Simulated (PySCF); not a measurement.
C8H12OSSi at 2 levels of theory: results, times and hardware

C8H12OSSi (SMILES COC1C[SiH](c2cccs2)C1) has 23 atoms, and is taken here as neutral and with spin multiplicity 1. An NMR calculation at the PBE0/pcSseg-1 level (261 basis functions) finished in 39 s in PySCF, on 2 threads of an Intel Xeon Platinum 8488C (Sapphire Rapids).

Neighbour distances include: C–S 1.71 to 1.73 Å, Si–C 1.86 to 1.89 Å, C–O 1.39 to 1.40 Å, C–C 1.37 to 1.55 Å. NMR calculations, computed with PySCF 2.14.0 (with in-house routines). Settings: pcSseg-1 (261 functions); density fitting. Each one ran with 2 threads of an Intel Xeon Platinum 8488C (Sapphire Rapids).

Method   Mean C shielding (ppm)  Mean H shielding (ppm)  HOMO–LUMO gap (eV)  Wall time  Notes
PBE0     92.4                    27.34                   5.98                39 s       also field gradients
ωB97X-D  91.9                    27.48                   9.45                45 s

No ratio is drawn from the two times, since the runs differ in settings.

Each time is the wall time of a single run on a shared host, where other jobs can slow it. The results hold for the settings shown, and need not be converged.
